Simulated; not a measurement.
# Ba7Sn8GeO24: results and run times by method

The system is a supercell of composition Ba7Sn8GeO24. A run at the HSE06 level (40 atoms, 1×1×1 shifted k mesh) finished in 52 s, on one NVIDIA H100 GPU and 2 threads of an AMD EPYC 7R13 (Zen 3). Every run below took under a minute.

Cell: 40 atoms, edges of 8.244 Å, angles of 90°, 14.01 Å³ per atom. Single point with forces, populations and analysis of states, computed with an electronic-structure code. Settings: plane waves to 420 eV with PAW; a 1×1×1 shifted k mesh; no spin polarisation; symmetry off. HSE06 took 52 s on one NVIDIA H100 GPU and 2 threads of an AMD EPYC 7R13 (Zen 3). Result: gap 3.74 eV, largest force 0.414 eV/Å.

Starting cell: 40 atoms, edges of 8.244 Å, angles of 90°, 14.01 Å³ per atom. Its atoms' positions may differ from those above. Relaxation of the atoms, run with an electronic-structure code. Further output: populations and fields on a grid. Settings: plane waves to 420 eV with PAW; a 1×1×1 shifted k mesh; no spin polarisation; symmetry off. PBEsol took 32 s on one NVIDIA H100 GPU and 2 threads of an AMD EPYC 7R13 (Zen 3). Result: gap 2.30 eV.

The HSE06 run was launched with `dft run in.yaml --threads 2 --pin off --max-ram 30400MiB --runs-dir r --events-out ev --progress --plain --backend cuda --devices 0, --max-vram 18GiB`.

Times are wall-clock times, each measured once on a shared host, where other jobs can slow it. Other jobs may have used the GPU too. The program was a development build of December 2026, and later builds may differ in speed. Gaps lie between the cell's highest filled and lowest empty level on the k mesh. The 1×1×1 mesh is coarse, and a denser one would cost more. The results hold for the settings shown, and need not be converged.
